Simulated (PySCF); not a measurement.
# What B97-2 and PBE0 cost for C8H7F3O

C8H7F3O (SMILES Oc1ccc(CC(F)(F)F)cc1) has 19 atoms, and is taken here as neutral and with spin multiplicity 1. An NMR calculation at the PBE0/pcSseg-1 level (239 basis functions) took 54 s in PySCF, on 1 thread of an Intel Xeon Platinum 8488C (Sapphire Rapids). Every run below took under five minutes.

Neighbour distances include: C–F 1.34 Å, C–O 1.35 Å, C–C 1.39 to 1.51 Å, O–H 0.96 Å. NMR calculations, computed with PySCF 2.14.0 (with in-house routines). Settings: density fitting.

| Method | Basis | Mean C shielding (ppm) | Mean H shielding (ppm) | HOMO–LUMO gap (eV) | Wall time | Hardware | Notes |
| --- | --- | --- | --- | --- | --- | --- | --- |
| B97-2 | pcSseg-2 (530 functions) | 60.0 | 25.86 | 5.85 | 3.7 min | 2 threads, Intel Xeon at 2.7 GHz |  |
| PBE0 | pcSseg-1 (239 functions) | 62.4 | 25.55 | 6.19 | 54 s | 1 thread, Intel Xeon Platinum 8488C (Sapphire Rapids) | continuum solvent, chloroform |

No cost ratio is given, since the runs differ in hardware and settings.

Times are wall-clock times, each measured once on a host shared with other jobs, which makes it rough. Results belong to these settings; their convergence is not shown here.
